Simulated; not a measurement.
# Timings for C2H6Ni: PBE, CCSD(T) and more

C2H6Ni has 9 atoms, and is taken here with a charge of +1 and with spin multiplicity 4, which need not be its ground state. A run at the CCSD(T)/def2-TZVP level (143 basis functions) needed 2.3 min, on 2 threads of an Intel Xeon Platinum 8488C (Sapphire Rapids), building on an earlier run. Every run below took under five minutes.

Neighbour distances: Ni–C 1.93 Å, C–H 1.09 to 1.10 Å. Single points, computed with an electronic-structure code. Settings: def2-TZVP (143 functions); unrestricted; no search from other starts; started from an earlier run. Each one ran with 2 threads of an Intel Xeon Platinum 8488C (Sapphire Rapids).

| Method | Energy (hartree) | Correlation energy (hartree) | Wall time | Notes |
| --- | --- | --- | --- | --- |
| PBE-D4 | −1587.46046 | – | 4.7 s |  |
| B97M-V | −1587.49530 | – | 19 s |  |
| r²SCAN-D4 | −1587.75495 | – | 8.5 s |  |
| HSE06-D4 | −1587.46302 | – | 8.0 s |  |
| PBE0-D4 | −1587.47255 | – | 8.0 s |  |
| ωB97M-V | −1587.65816 | – | 26 s |  |
| CCSD(T) | −1586.68436 | −0.91248 | 2.3 min | 7 frozen orbitals |

No ratio to PBE-D4 is drawn for the higher levels, because of different settings or a start from an earlier run. The T1 diagnostic reaches 0.068, so coupled cluster is less dependable here than usual.

The CCSD(T) run was launched with `dft run in.yaml --threads 2 --pin off --events-out ev --progress --plain --max-ram 4352MiB`.

Times are wall-clock times, each measured once on a shared host, where other jobs can slow it. The program was a development build of December 2026, and later builds may differ in speed. The results hold for the settings shown, and need not be converged.
